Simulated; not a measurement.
# How long does CCSD(T) take for ZrI3F?

ZrI3F has 5 atoms, and is taken here as neutral and with spin multiplicity 3, which need not be its ground state. A run at the CCSD(T)/def2-SVP level (123 basis functions) finished in 2.7 min, on 2 threads of an Intel Xeon 6975P-C (Granite Rapids). Every run below took under five minutes.

Neighbour distances: I–I 3.22 Å, Zr–I 2.71 to 2.87 Å, Zr–F 1.89 Å. Single points, run with an electronic-structure code. Settings: unrestricted; core potential. Each one ran with 2 threads of an Intel Xeon 6975P-C (Granite Rapids).

| Method | Basis | Energy (hartree) | Correlation energy (hartree) | Wall time | Notes |
| --- | --- | --- | --- | --- | --- |
| MP2 | def2-TZVPP (237 functions) | −1038.28948 | −2.05186 | 35 s | 13 frozen orbitals |
| CCSD(T) | def2-SVP (123 functions) | −1036.86336 | −0.79657 | 2.7 min | 13 frozen orbitals |

No ratio is drawn from the two times, since the runs differ in settings.

The CCSD(T)/def2-SVP run was launched with `dft run input.yaml --threads 2 --pin off --max-ram 5220MiB --events-out events.jsonl --progress --plain --runs-dir runs`.

Times are wall-clock times, each measured once on a shared host, where other jobs can slow it. The program was a development build of December 2026, and later builds may differ in speed. Unless noted, its times include a search for a lower state from other starts. Results belong to these settings; their convergence is not shown here.
